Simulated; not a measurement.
# The cost of calculations on B3P2

B3P2 has 5 atoms, and is taken here with a charge of +1 and with spin multiplicity 1. A run at the CCSD(T)/def2-TZVPP level (177 basis functions) took 8.0 s, on 4 threads of an AMD EPYC 9R45 (Zen 5), building on an earlier run. Every run below took under ten seconds.

Neighbour distances: P–P 2.07 Å, B–P 1.89 to 2.02 Å, B–B 1.51 to 1.71 Å. Single points, run with an electronic-structure code. Settings: no search from other starts; started from an earlier run. Hardware for each run: 4 threads of an AMD EPYC 9R45 (Zen 5).
- PBE-D4 (def2-TZVP, 167 functions; also forces): 0.60 s; energy −756.40700 hartree, HOMO–LUMO gap 0.42 eV
- B97M-V (def2-TZVP, 167 functions): 1.3 s; energy −756.69381 hartree, HOMO–LUMO gap 0.72 eV
- r²SCAN-D4 (def2-TZVP, 167 functions): 0.85 s; energy −756.71847 hartree, HOMO–LUMO gap 0.60 eV
- PBE0-D4 (def2-TZVP, 167 functions): 0.70 s; energy −756.45473 hartree, HOMO–LUMO gap 1.98 eV
- PBE-QIDH (def2-TZVP, 167 functions; 13 frozen orbitals): 1.1 s; energy −756.24680 hartree
- CCSD(T) (def2-TZVPP, 177 functions; 13 frozen orbitals): 8.0 s; energy −755.69215 hartree, correlation energy −0.62749 hartree

No ratio to PBE-D4/def2-TZVP is drawn for the higher levels, since the runs differ in settings. The T1 diagnostic reaches 0.056, so coupled cluster is less dependable here than usual.

The CCSD(T)/def2-TZVPP run was launched with `dft run in.yaml --threads 4 --pin off --events-out ev --progress --plain --max-ram 4787MiB`.

Times are wall-clock times, each measured once on a shared host, where other jobs can slow it. The program was a development build of December 2026, and later builds may differ in speed. Results belong to these settings; their convergence is not shown here.
